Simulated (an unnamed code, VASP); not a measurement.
The cost of calculations on CaTlI3

The system is a crystal of composition CaTlI3. A relaxation of cell and atoms at the r²SCAN+rVV10 level (10 atoms, 6×6×2 k mesh) needed 5.1 min in the unnamed code, on 4 threads of an AMD EPYC (Zen 3).

Starting cell: 10 atoms, space group Cmcm, edges of 7.734, 7.734 and 11.437 Å, angles of 90°, 90° and 146.3°, 37.97 Å³ per atom. Relaxation of cell and atoms, computed with the unnamed code. Settings: plane waves to 500 eV with PAW; a 6×6×2 k mesh; no spin polarisation. r²SCAN+rVV10 took 5.1 min on 4 threads of an AMD EPYC (Zen 3). Result: relaxed volume 38.95 Å³/atom, gap 3.64 eV.

The cell is the same as at the start above. Single point with forces and stress, computed with VASP 6.6.1. Settings: plane waves to 500 eV with PAW (Ca_sv, I, Tl_d); a 6×6×2 k mesh; no spin polarisation; PBEsol. Result: gap 3.10 eV, pressure 0.0 GPa, largest force 0.018 eV/Å.

The r²SCAN+rVV10 run was launched with:
    dft run input.yaml --threads 4 --pin off --max-ram 4608MiB --backend cpu --events-out ev --progress --plain --runs-dir out

Times are wall-clock times, each measured once on a host shared with other jobs, which makes it rough. The times of the unnamed code are those of a development build of December 2026. Gaps are read on the k mesh, which can miss the band edges. Results belong to these settings; their convergence is not shown here.
